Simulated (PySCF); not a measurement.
C6H6O3: results and run times by method

C6H6O3 (SMILES C=C=CC(=O)COC=O) has 15 atoms, and is taken here as neutral and with spin multiplicity 1. A run at the B3LYP/def2-SVP level (156 basis functions) needed 9.7 s in PySCF, on 1 thread of an Intel Xeon Platinum 8488C (Sapphire Rapids). Every run below took under a minute.

Neighbour distances: C–O 1.19 to 1.42 Å, C–C 1.29 to 1.53 Å, C–H 1.08 to 1.10 Å. NMR calculation, run with PySCF 2.14.0 (with in-house routines). Settings: pcSseg-1 (183 functions); density fitting; continuum solvent, benzene. B97-2 took 23 s on 1 thread of an Intel Xeon Platinum 8488C (Sapphire Rapids). Result: mean C shielding 47.5 ppm, mean H shielding 25.77 ppm, HOMO–LUMO gap 5.55 eV.

The geometry is the same as above. Single point, computed with PySCF 2.14.0 (with in-house routines). Settings: def2-SVP (156 functions); density fitting; continuum solvent, benzene. B3LYP took 9.7 s on 1 thread of an Intel Xeon Platinum 8488C (Sapphire Rapids). Result: energy −457.51954 hartree, HOMO–LUMO gap 5.40 eV, dipole 4.74 D.

Times are wall-clock times, each measured once on a shared host, where other jobs can slow it. The results hold for the settings shown, and need not be converged.
